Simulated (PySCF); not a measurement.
C3H9Cl5Si4: results and run times by method

C3H9Cl5Si4 (SMILES C#CC[SiH](Cl)[SiH2][SiH3].Cl[Si](Cl)(Cl)Cl) has 21 atoms, and is taken here as neutral and with spin multiplicity 1. An NMR calculation at the PBE0/pcSseg-1 level (312 basis functions) needed 3.0 min in PySCF, on 1 thread of an Intel Xeon Platinum 8488C (Sapphire Rapids). Every run below took under five minutes.

Neighbour distances include: Si–Cl 2.01 to 2.04 Å, Si–Si 2.32 Å, Si–C 1.93 Å, C–C 1.20 to 1.44 Å. No bond of normal length joins C3H9ClSi3 and SiCl4, which come within 2.91 Å. NMR calculations, computed with PySCF 2.14.0 (with in-house routines). Settings: pcSseg-1 (312 functions); density fitting. Each run used 1 thread of an Intel Xeon Platinum 8488C (Sapphire Rapids).

Method  Mean C shielding (ppm)  Mean H shielding (ppm)  HOMO–LUMO gap (eV)  Wall time  Notes
OPBE    129.9                   28.33                   5.01                2.9 min
PBE0    125.9                   28.45                   6.91                3.0 min    also field gradients

No ratio is drawn from the two times, since the runs differ in settings.

Times are wall-clock times, each measured once on a shared host, where other jobs can slow it. The results hold for the settings shown, and need not be converged.
